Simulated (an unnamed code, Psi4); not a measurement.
# The cost of calculations on AlBH4O

AlBH4O (SMILES B[O][AlH2]) has 7 atoms, and is taken here as neutral and with spin multiplicity 1. A run at the RPA@HSE06/def2-TZVPD level (156 basis functions) finished in 34 s in the unnamed code, on 1 thread of an Arm Neoverse V2.

Neighbour distances: Al–O 1.66 Å, B–O 1.34 Å, Al–H 1.53 Å, B–H 1.18 Å. Single points, computed with the unnamed code. Hardware for each run: 1 thread of an Arm Neoverse V2.

| Method | Basis | Energy (hartree) | Correlation energy (hartree) | HOMO–LUMO gap (eV) | Dipole (D) | Wall time | Notes |
| --- | --- | --- | --- | --- | --- | --- | --- |
| HF | def2-SVP (66 functions) | −343.71253 | – | 12.78 | 0.72 | 1.6 s | also forces |
| B3LYP | pcseg-1 (66 functions) | −344.96781 | – | 5.76 | 1.10 | 5.1 s | also forces |
| PBE0 | def2-SVP (66 functions) | −344.56775 | – | 6.23 | 0.95 | 4.8 s | also forces |
| RPA@HSE06 | def2-TZVPD (156 functions) | −345.23802 | −0.88401 | – | – | 34 s | no frozen orbitals; scalar-relativistic |
| CCSD(T) | 3-21G (39 functions) | −342.21165 | −0.22992 | – | – | 2.2 s | 7 frozen orbitals; also forces |

On like hardware and at like settings, PBE0/def2-SVP took about 3.1 times as long as HF/def2-SVP. No ratio to HF/def2-SVP is drawn for B3LYP/pcseg-1, RPA@HSE06/def2-TZVPD or CCSD(T)/3-21G, since the runs differ in settings.

The geometry is the same as above. Single points, run with Psi4 1.11.

| Method | Basis | Energy (hartree) | Correlation energy (hartree) | HOMO–LUMO gap (eV) | Dipole (D) | Notes |
| --- | --- | --- | --- | --- | --- | --- |
| PW6B95-D3(0) | cc-pwCVTZ (201 functions) | −76895.76873 | – | 6.34 | 0.30 | sfX2C; density fitting |
| MP2 | pcseg-2 (150 functions) | −344.78092 | −0.40899 | – | – | -1 frozen orbital; sfX2C; density fitting; density fitting for correlation; also forces |
| CCSD(T) | 3-21G (39 functions) | −342.21165 | −0.22992 | – | – | 7 frozen orbitals |

No ratio to PW6B95-D3(0)/cc-pwCVTZ is drawn for MP2/pcseg-2 or CCSD(T)/3-21G, since the runs differ in hardware and settings. A busy host probably lengthened the run of CCSD(T)/3-21G.

Another geometry was used too. Neighbour distances: Al–O 1.68 Å, B–O 1.33 Å, Al–H 1.58 Å, B–H 1.20 Å. Single points, run with the unnamed code. Settings: def2-TZVPP (160 functions). Each one ran with 2 threads of an Intel Xeon Platinum 8259CL (Cascade Lake).

| Method | Energy (hartree) | Wall time |
| --- | --- | --- |
| PBE-D4 | −344.75090 | 2.0 s |
| r²SCAN-D4 | −344.93714 | 3.3 s |

At the same numerical settings on the same kind of machine, r²SCAN-D4 took about 1.6 times as long as PBE-D4.

The RPA@HSE06/def2-TZVPD run was launched with `dft run molecule.yaml --threads 1 --pin off --max-ram 2610MiB --events-out events.jsonl --progress --plain --runs-dir runs`.

Each time is the wall time of a single run on a host shared with other jobs, which makes it rough. The unnamed code was a development build of December 2026, and later builds may differ in speed. Unless noted, its times include a search for a lower state from other starts. Results belong to these settings; their convergence is not shown here.
